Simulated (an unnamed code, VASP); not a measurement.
V12 at 2 levels of theory: results, times and hardware

The system is an interface cell of composition V12. A relaxation of the atoms and part of the cell at the r²SCAN level (12 atoms, 12×12×5 k mesh) took 9.4 min in the unnamed code, on 4 threads of an Arm Neoverse V2.

Starting cell: 12 atoms, edges of 2.984, 4.949 and 11.810 Å, angles of 90°, 90° and 107.5°. Relaxation of the atoms and part of the cell, computed with the unnamed code. Further output: fields on a grid. Settings: plane waves to 500 eV with PAW (an earlier set); a 12×12×5 k mesh; no spin polarisation. r²SCAN took 9.4 min on 4 threads of an Arm Neoverse V2. Result: no gap.

Another structure of this composition: 12 atoms, edges of 2.997, 4.970 and 11.627 Å, angles of 90°, 90° and 107.5°. Single point with forces, stress and fields on a grid, run with VASP 6.6.1. Settings: plane waves to 400 eV with PAW (V_sv); a 12×12×5 k mesh; no spin polarisation; PBE. Result: no gap, largest force 0.093 eV/Å.

The r²SCAN run was launched with:
    dft run input.yaml --threads 4 --pin off --max-ram 10240MiB --backend cpu --events-out ev --progress --plain --runs-dir out

Times are wall-clock times, each measured once on a shared host, where other jobs can slow it. The times of the unnamed code are those of a development build of December 2026. Results belong to these settings; their convergence is not shown here.
